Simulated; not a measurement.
# Timings for CH7BClNSi: BLYP, CCSD(T) and more

CH7BClNSi (SMILES C[SiH2]B(N)Cl) has 12 atoms, and is taken here as neutral and with spin multiplicity 1. A run at the CCSD(T)/def2-TZVPP level (275 basis functions) finished in 1.7 min, on 4 threads of an Intel Xeon at 2.8 GHz. Every run below took under five minutes.

Neighbour distances include: B–Cl 1.78 Å, Si–C 1.88 Å, B–Si 2.02 Å, B–N 1.39 Å. Single points, run with an electronic-structure code. Hardware for each run: 4 threads of an Intel Xeon at 2.8 GHz.

| Method | Basis | Energy (hartree) | Correlation energy (hartree) | HOMO–LUMO gap (eV) | Dipole (D) | Wall time | Notes |
| --- | --- | --- | --- | --- | --- | --- | --- |
| BLYP-D4 | def2-TZVPP (275 functions) | −871.73082 | – | 5.16 | – | 1.9 s |  |
| revPBE-D4 | def2-TZVPP (275 functions) | −871.62348 | – | 5.15 | – | 2.0 s |  |
| B97M-V | def2-TZVPP (275 functions) | −871.59181 | – | 5.67 | – | 6.5 s |  |
| r²SCAN-D4 | def2-TZVPP (275 functions) | −871.65167 | – | 5.61 | 2.21 | 4.1 s | also forces |
| HSE06-D4 | def2-TZVPP (275 functions) | −871.34186 | – | 6.48 | – | 3.4 s |  |
| PBE0-D4 | def2-TZVPP (275 functions) | −871.36430 | – | 7.26 | – | 2.8 s |  |
| r²SCAN0-D4 | def2-TZVPP (275 functions) | −871.63513 | – | 7.57 | – | 4.0 s |  |
| B2PLYP | def2-TZVPP (275 functions) | −871.41810 | – | – | – | 5.0 s | 13 frozen orbitals |
| MP2 | def2-QZVPP (521 functions) | −870.57255 | −0.86696 | – | – | 21 s | 13 frozen orbitals |
| RPA@PBE | def2-TZVPP (275 functions) | −870.99717 | −1.37571 | – | – | 4.6 s | 13 frozen orbitals |
| CCSD(T) | def2-TZVPP (275 functions) | −870.57878 | −0.90042 | – | – | 1.7 min | 13 frozen orbitals |

At the same numerical settings on the same kind of machine, B2PLYP/def2-TZVPP took about 2.6 times as long as BLYP-D4/def2-TZVPP, RPA@PBE/def2-TZVPP about 2.4 times and CCSD(T)/def2-TZVPP about 54 times. No ratio to BLYP-D4/def2-TZVPP is drawn for r²SCAN-D4/def2-TZVPP or MP2/def2-QZVPP, since the runs differ in settings.

The CCSD(T)/def2-TZVPP run was launched with `dft run in.yaml --threads 4 --pin off --events-out ev --progress --plain --max-ram 10444MiB`.

Times are wall-clock times, each measured once on a host shared with other jobs, which makes it rough. The program was a development build of December 2026, and later builds may differ in speed. Unless noted, its times include a search for a lower state from other starts. The results hold for the settings shown, and need not be converged.
